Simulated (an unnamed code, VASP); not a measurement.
# How long does HSE06 take for CaZnSe2?

The system is a crystal of composition CaZnSe2. A run at the HSE06 level (4 atoms, 4×4×2 k mesh) finished in 13 min in VASP, with 1 MPI rank on an AMD EPYC 9R14 (Zen 4).

Cell: 4 atoms, space group P4/mmm, edges of 4.010, 4.010 and 5.681 Å, angles of 90°, 22.83 Å³ per atom. Single points with forces and stress, computed with VASP 6.6.1.

| Method | Basis | k mesh | Gap (eV) | Pressure (GPa) | Wall time | Hardware | Notes |
| --- | --- | --- | --- | --- | --- | --- | --- |
| PBE+SOC | PAW (Ca_sv, Se, Zn), 500 eV | 6×6×4 | – | 1.4 | 3.8 min | 1 MPI rank, Intel Xeon Platinum 8375C (Ice Lake) | noncollinear spin; also populations |
| HSE06 | PAW (Ca_sv, Se, Zn), 400 eV | 4×4×2 | none | 0.3 | 13 min | 1 MPI rank, AMD EPYC 9R14 (Zen 4) | no spin polarisation |

No cost ratio is given, since the runs differ in hardware and settings. The time of HSE06 includes a first step with PBE, which took 14 s.

Starting cell: 4 atoms, space group P4/mmm, edges of 4.040, 4.040 and 5.724 Å, angles of 90°, 23.36 Å³ per atom. Relaxation of cell and atoms, computed with the unnamed code. Settings: plane waves to 500 eV with PAW; a 6×6×4 k mesh; no spin polarisation; r²SCAN. Result: relaxed volume 22.83 Å³/atom, no gap.

Each step of the HSE06 run was launched with `mpirun -np 1 vasp_std > vasp.out`.

Each time is the wall time of a single run on a host shared with other jobs, which makes it rough. The unnamed code was a development build of December 2026. The 4×4×2 mesh is coarse, and a denser one would cost more. Results belong to these settings; their convergence is not shown here.
